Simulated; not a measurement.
# C2H2FGa: results and run times by method

C2H2FGa has 6 atoms, and is taken here with a charge of +1 and with spin multiplicity 2. A run at the revPBE0-D3(BJ)/def2-TZVPD level (186 basis functions) needed 32 s, on 2 threads of an AMD EPYC 7571. Every run below took under a minute.

Neighbour distances: Ga–F 1.94 Å, C–C 1.22 Å, C–H 1.06 Å. No bond of normal length joins C2H2 and GaF, which come within 2.14 Å. Single points, run with an electronic-structure code. Settings: unrestricted. Each one ran with 1 thread of an Intel Xeon Platinum 8259CL (Cascade Lake).
- r²SCAN-D4 (def2-SVP, 84 functions; no search from other starts): 3.6 s; energy −2101.24996 hartree
- HF (STO-3G, 35 functions): 8.7 s; energy −2074.59561 hartree

No cost ratio is given, since the runs differ in settings. ⟨S²⟩ of the unrestricted determinant reaches 1.08, against 0.75 for a pure spin state.

Another geometry was used too. Neighbour distances: Ga–F 1.81 Å, C–C 1.20 Å, C–H 1.07 Å. No bond of normal length joins GaF and C2H2, which come within 2.44 Å. Single point with forces, computed with an electronic-structure code. Settings: def2-TZVPD (186 functions); unrestricted. revPBE0-D3(BJ) took 32 s on 2 threads of an AMD EPYC 7571. Result: energy −2101.59135 hartree.

The revPBE0-D3(BJ)/def2-TZVPD run was launched with `dft run in.yaml --threads 2 --pin off --events-out ev --progress --plain --max-ram 4352MiB`.

Each time is the wall time of a single run on a host shared with other jobs, which makes it rough. The times of the program are those of a development build of December 2026. Unless noted, its times include a search for a lower state from other starts. The results hold for the settings shown, and need not be converged.
